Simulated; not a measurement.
# The cost of calculations on InAlSnSiH2

InAlSnSiH2 has 6 atoms, and is taken here with a charge of +1 and with spin multiplicity 2. A run at the r²SCAN-D4/def2-SVP level (98 basis functions) needed 4.8 s, on 2 threads of an Intel Xeon 6975P-C (Granite Rapids). Every run below took under a minute.

Neighbour distances include: Sn–Si 2.77 Å, Al–Sn 2.63 Å, In–Si 3.09 Å, Al–Si 2.50 Å. No bond of normal length joins InAlSnSiH and H, which come within 2.30 Å. Single points, run with an electronic-structure code. Settings: unrestricted. Hardware for each run: 2 threads of an Intel Xeon 6975P-C (Granite Rapids).

| Method | Basis | Energy (hartree) | Wall time | Notes |
| --- | --- | --- | --- | --- |
| r²SCAN-D4 | def2-SVP (98 functions) | −937.19857 | 4.8 s | no search from other starts; core potential |
| HF | STO-3G (74 functions) | −12171.63714 | 18 s |  |

No cost ratio is given, since the runs differ in settings. ⟨S²⟩ of the unrestricted determinant reaches 1.35, against 0.75 for a pure spin state.

The r²SCAN-D4/def2-SVP run was launched with `dft run input.yaml --threads 2 --pin off --max-ram 4350MiB --events-out events.jsonl --progress --plain --runs-dir runs`.

Each time is the wall time of a single run on a host shared with other jobs, which makes it rough. The program was a development build of December 2026, and later builds may differ in speed. Unless noted, its times include a search for a lower state from other starts. Results belong to these settings; their convergence is not shown here.
